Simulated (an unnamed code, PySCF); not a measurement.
# How long does full CI take for SiHOCl?

SiHOCl (SMILES O[Si]Cl) has 4 atoms, and is taken here as neutral and with spin multiplicity 3, which need not be its ground state. A run at the full CI/STO-3G level (24 basis functions) needed 2.1 s in the unnamed code, on 1 thread of an Arm Neoverse V1.

Neighbour distances: Si–Cl 2.11 Å, Si–O 1.64 Å, O–H 0.96 Å. Single points, run with the unnamed code. Settings: STO-3G (24 functions); unrestricted. Each one ran with 1 thread of an Arm Neoverse V1.

| Method | Energy (hartree) | Correlation energy (hartree) | Wall time | Notes |
| --- | --- | --- | --- | --- |
| BLYP | −815.87607 | – | 2.7 s |  |
| PBE | −815.54712 | – | 2.6 s |  |
| r²SCAN | −815.94293 | – | 6.3 s |  |
| HF | −814.54756 | – | 0.20 s |  |
| B3LYP | −815.98250 | – | 3.0 s |  |
| HSE06 | −815.66066 | – | 3.0 s |  |
| PBE0 | −815.67700 | – | 2.5 s |  |
| B2PLYP | −815.59539 | – | 2.7 s | 11 frozen orbitals |
| MP2 | −814.60033 | −0.05278 | 0.20 s | 11 frozen orbitals |
| RPA@PBE | −814.66365 | −0.14686 | 3.9 s | 11 frozen orbitals |
| CCSD(T) | −814.61807 | −0.07052 | 0.36 s | 11 frozen orbitals |
| CCSDT | −814.61862 | −0.07106 | 1.0 s | 11 frozen orbitals |
| CCSDT(Q) | −814.61860 | −0.07104 | 1.4 s | 11 frozen orbitals |
| CCSDTQ | −814.61858 | −0.07102 | 89 s | 11 frozen orbitals |
| full CI | −814.61856 | – | 2.1 s | 11 frozen orbitals |

No ratio to PBE is drawn for the higher levels, because of different settings or searches for a lower state. CCSDTQ lies 0.51 millihartree below CCSD(T).

The geometry is the same as above. Single points, run with PySCF 2.14.0. Settings: STO-3G (24 functions); unrestricted. Each one ran with 1 thread of an Intel Xeon Platinum 8488C (Sapphire Rapids).

| Method | Energy (hartree) | Correlation energy (hartree) | Dipole (D) | Notes |
| --- | --- | --- | --- | --- |
| PBE | −815.54712 | – | 2.00 |  |
| r²SCAN | −815.94293 | – | 2.22 |  |
| PBE0 | −815.67700 | – | 2.22 |  |
| B2PLYP | −815.59539 | – | – | 11 frozen orbitals |
| MP2 | −814.60033 | −0.05278 | – | 11 frozen orbitals |
| CISD | −814.61479 | −0.06723 | – | 11 frozen orbitals |
| CCSD(T) | −814.61807 | −0.07052 | – | 11 frozen orbitals |
| CCSDT | −814.61862 | −0.07106 | – | 11 frozen orbitals |

CCSDT lies 0.55 millihartree below CCSD(T).

The full CI run was launched with `dft run input.yaml --threads 1 --pin off --max-ram 2610MiB --events-out events.jsonl --progress --plain --runs-dir runs`.

Each time is the wall time of a single run on a host shared with other jobs, which makes it rough. The unnamed code was a development build of December 2026, and later builds may differ in speed. Unless noted, its times include a search for a lower state from other starts. Results belong to these settings; their convergence is not shown here.
